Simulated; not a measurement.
# CAuFOS at 3 levels of theory: results, times and hardware

CAuFOS (SMILES O=C(F)[S][Au]) has 5 atoms, and is taken here as neutral and with spin multiplicity 1. A run at the CCSD(T)/def2-SVP level (92 basis functions) took 49 s, on 1 thread of an AMD EPYC (Zen 3). Every run below took under a minute.

Neighbour distances: Au–S 2.27 Å, C–S 1.76 Å, C–F 1.34 Å, C–O 1.18 Å. Single points, run with an electronic-structure code. Settings: core potential. Each run used 1 thread of an AMD EPYC (Zen 3).

| Method | Basis | Energy (hartree) | Correlation energy (hartree) | HOMO–LUMO gap (eV) | Dipole (D) | Wall time | Notes |
| --- | --- | --- | --- | --- | --- | --- | --- |
| PBE0 | def2-TZVPD (206 functions) | −746.87081 | – | 3.95 | 4.99 | 32 s | also forces |
| MP2 | def2-TZVPP (191 functions) | −746.02010 | −1.40339 | – | – | 30 s | 8 frozen orbitals |
| CCSD(T) | def2-SVP (92 functions) | −745.19052 | −0.98346 | – | – | 49 s | 8 frozen orbitals |

No ratio to PBE0/def2-TZVPD is drawn for MP2/def2-TZVPP or CCSD(T)/def2-SVP, since the runs differ in settings.

The CCSD(T)/def2-SVP run was launched with `dft run input.yaml --threads 1 --pin off --max-ram 2610MiB --events-out events.jsonl --progress --plain --runs-dir runs`.

Each time is the wall time of a single run on a host shared with other jobs, which makes it rough. The times of the program are those of a development build of December 2026. Unless noted, its times include a search for a lower state from other starts. The results hold for the settings shown, and need not be converged.
